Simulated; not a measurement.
Timings for NaBe31Se32: PBEsol and HSE06

The system is a supercell of composition NaBe31Se32 with a charge of +1 per cell. A run at the HSE06 level (64 atoms, 1×1×1 shifted k mesh) finished in 36 s, on one NVIDIA GB200 GPU and 8 threads of an Arm Neoverse V2. Every run below took under a minute.

Cell: 64 atoms, edges of 10.258 Å, angles of 90°, 16.86 Å³ per atom. Single point with forces, populations and analysis of states, computed with an electronic-structure code. Settings: plane waves to 420 eV with PAW; a 1×1×1 shifted k mesh; spin-polarised; symmetry off. HSE06 took 36 s on one NVIDIA GB200 GPU and 8 threads of an Arm Neoverse V2. Result: largest force 0.089 eV/Å.

At one k point in this cell, the results of HSE06 may be off.

Starting cell: 64 atoms, edges of 10.258 Å, angles of 90°, 16.86 Å³ per atom. Its atoms' positions may differ from those above. Relaxation of the atoms, run with an electronic-structure code. Further output: populations. Settings: plane waves to 420 eV with PAW; a 1×1×1 shifted k mesh; spin-polarised; symmetry off. PBEsol took 5.7 s on one NVIDIA GB200 GPU and 8 threads of an Arm Neoverse V2. Result: gap 0.17 eV, net moment 2.00 μB.

The HSE06 run was launched with:
    dft run in.yaml --threads 8 --pin off --max-ram 118750MiB --runs-dir r --events-out ev --progress --plain --backend cuda --devices 0, --max-vram 170GiB

Times are wall-clock times, each measured once on a shared host, where other jobs can slow it. Other jobs may have used the GPU too. The program was a development build of December 2026, and later builds may differ in speed. With spin, its times can include a search for a lower state. Gaps lie between the cell's highest filled and lowest empty level on the k mesh. Results belong to these settings; their convergence is not shown here.
